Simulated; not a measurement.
# TcS4 at 12 levels of theory: results, times and hardware

TcS4 has 5 atoms, and is taken here with a charge of −1 and with spin multiplicity 1. A run at the CCSD(T)/def2-SVPD level (142 basis functions) finished in 2.2 min, on 2 threads of an Arm Neoverse N1, building on an earlier run. Every run below took under five minutes.

Neighbour distances: Tc–S 2.12 Å. Single points, run with an electronic-structure code. Settings: no search from other starts; core potential; started from an earlier run. Hardware for each run: 2 threads of an Arm Neoverse N1.

| Method | Basis | Energy (hartree) | Correlation energy (hartree) | HOMO–LUMO gap (eV) | Wall time | Notes |
| --- | --- | --- | --- | --- | --- | --- |
| BLYP-D4 | def2-TZVPD (224 functions) | −1673.93925 | – | 1.70 | 12 s |  |
| revPBE-D4 | def2-TZVPD (224 functions) | −1673.73255 | – | 1.74 | 10 s |  |
| B97M-V | def2-TZVPD (224 functions) | −1673.49725 | – | 1.95 | 40 s |  |
| r²SCAN-D4 | def2-TZVPD (224 functions) | −1673.85952 | – | 1.90 | 24 s |  |
| HF | def2-TZVPD (224 functions) | −1670.31251 | – | 7.92 | 14 s |  |
| HSE06-D4 | def2-TZVPD (224 functions) | −1673.29998 | – | 2.45 | 17 s |  |
| PBE0-D4 | def2-TZVPD (224 functions) | −1673.32739 | – | 3.18 | 18 s |  |
| ωB97M-V | def2-TZVPD (224 functions) | −1673.67399 | – | 6.70 | 48 s |  |
| PBE-QIDH | def2-TZVPD (224 functions) | −1672.89414 | – | – | 28 s | 20 frozen orbitals |
| MP2 | def2-TZVPD (224 functions) | −1671.74113 | −1.42859 | – | 21 s | 20 frozen orbitals |
| RPA@PBE | def2-TZVPD (224 functions) | −1672.14833 | −1.90867 | – | 21 s | 20 frozen orbitals |
| CCSD(T) | def2-SVPD (142 functions) | −1670.91895 | −1.16702 | – | 2.2 min | 20 frozen orbitals |

No ratio to BLYP-D4/def2-TZVPD is drawn for the higher levels, because of different settings or a start from an earlier run.

The CCSD(T)/def2-SVPD run was launched with `dft run in.yaml --threads 2 --pin off --events-out ev --progress --plain --max-ram 4352MiB`.

Times are wall-clock times, each measured once on a shared host, where other jobs can slow it. The times of the program are those of a development build of December 2026. The results hold for the settings shown, and need not be converged.
